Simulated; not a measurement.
# Ba2HfTiO6 at 5 levels of theory: results, times and hardware

The system is a crystal of composition Ba2HfTiO6. A run at the HSE06 level (10 atoms, 4×2×4 k mesh) finished in 89 s, on one NVIDIA H100 GPU and 2 threads of an AMD EPYC 7R13 (Zen 3). Every run below took under five minutes.

Cell: 10 atoms, space group Pmm2, edges of 4.099, 8.112 and 4.158 Å, angles of 90°, 13.83 Å³ per atom. Single points with forces, stress and bands on a path, computed with an electronic-structure code. Settings: no spin polarisation.
- PBE (plane waves to 420 eV with PAW; 6×4×6 mesh): 34 s on 2 threads of an AMD EPYC 7R13 (Zen 3); gap 2.48 eV, pressure 3.3 GPa, largest force 0.135 eV/Å
- r²SCAN (plane waves to 500 eV with PAW; 6×4×6 mesh): 39 s on 2 threads of an AMD EPYC 7R13 (Zen 3); gap 2.84 eV, pressure 0.0 GPa, largest force 0.005 eV/Å
- HSE06 (plane waves to 420 eV with PAW; 4×2×4 mesh; also fields on a grid): 89 s on one NVIDIA H100 GPU and 2 threads of an AMD EPYC 7R13 (Zen 3); gap 3.95 eV, pressure −1.1 GPa, largest force 0.326 eV/Å
- PBE0 (plane waves to 420 eV with PAW; 4×2×4 mesh): 60 s on one NVIDIA H100 GPU and 2 threads of an AMD EPYC 7R13 (Zen 3); gap 4.71 eV, pressure −1.1 GPa, largest force 0.332 eV/Å

No ratio to PBE is drawn for r²SCAN, HSE06 or PBE0, since the runs differ in hardware or settings.

Starting cell: 10 atoms, space group Pmm2, edges of 4.127, 8.158 and 4.198 Å, angles of 90°, 14.13 Å³ per atom. Relaxations of cell and atoms, computed with an electronic-structure code. Settings: a 6×4×6 k mesh; no spin polarisation. Each one ran with 2 threads of an AMD EPYC 7R13 (Zen 3).
- PBEsol (plane waves to 420 eV with PAW): 2.6 min; relaxed volume 13.59 Å³/atom, gap 2.43 eV
- r²SCAN (plane waves to 500 eV with PAW; also fields on a grid): 3.2 min; relaxed volume 13.83 Å³/atom, gap 2.84 eV

No cost ratio is given, since the runs differ in settings.

The r²SCAN (relaxation) run was launched with `dft run input.yaml --threads 2 --pin off --max-ram 29491MiB --backend cpu --events-out ev --progress --plain --runs-dir out`.

Times are wall-clock times, each measured once on a shared host, where other jobs can slow it. Other jobs may have used the GPU too. The program was a development build of December 2026, and later builds may differ in speed. Gaps are read on the k mesh, which can miss the band edges. Results belong to these settings; their convergence is not shown here.
